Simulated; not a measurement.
# The cost of calculations on CH6AlSi

CH6AlSi has 9 atoms, and is taken here with a charge of +1 and with spin multiplicity 1. A run at the CCSD(T)/def2-TZVPP level (199 basis functions) took 33 s, on 2 threads of an Arm Neoverse V2. Every run below took under a minute.

Neighbour distances: Al–Si 2.46 Å, Al–C 1.91 Å, Si–H 1.48 Å, C–H 1.09 Å. Single points, computed with an electronic-structure code. Settings: def2-TZVPP (199 functions). Each run used 2 threads of an Arm Neoverse V2.

| Method | Energy (hartree) | Correlation energy (hartree) | HOMO–LUMO gap (eV) | Wall time | Notes |
| --- | --- | --- | --- | --- | --- |
| PBE-D4 | −573.04449 | – | – | 2.2 s |  |
| r²SCAN-D4 | −573.30721 | – | – | 4.4 s |  |
| B3LYP-D4 | −573.45063 | – | – | 2.6 s |  |
| PBE0-D4 | −573.10499 | – | 6.11 | 2.8 s |  |
| ωB97M-V | −573.31488 | – | – | 9.5 s |  |
| CCSD(T) | −572.41189 | −0.41814 | – | 33 s | 11 frozen orbitals |

On like hardware and at like settings, r²SCAN-D4 took about 2.0 times as long as PBE-D4, ωB97M-V about 4.3 times and CCSD(T) about 15 times.

The CCSD(T) run was launched with `dft run in.yaml --threads 2 --pin off --events-out ev --progress --plain --max-ram 4352MiB`.

Times are wall-clock times, each measured once on a host shared with other jobs, which makes it rough. The times of the program are those of a development build of December 2026. Unless noted, its times include a search for a lower state from other starts. The results hold for the settings shown, and need not be converged.
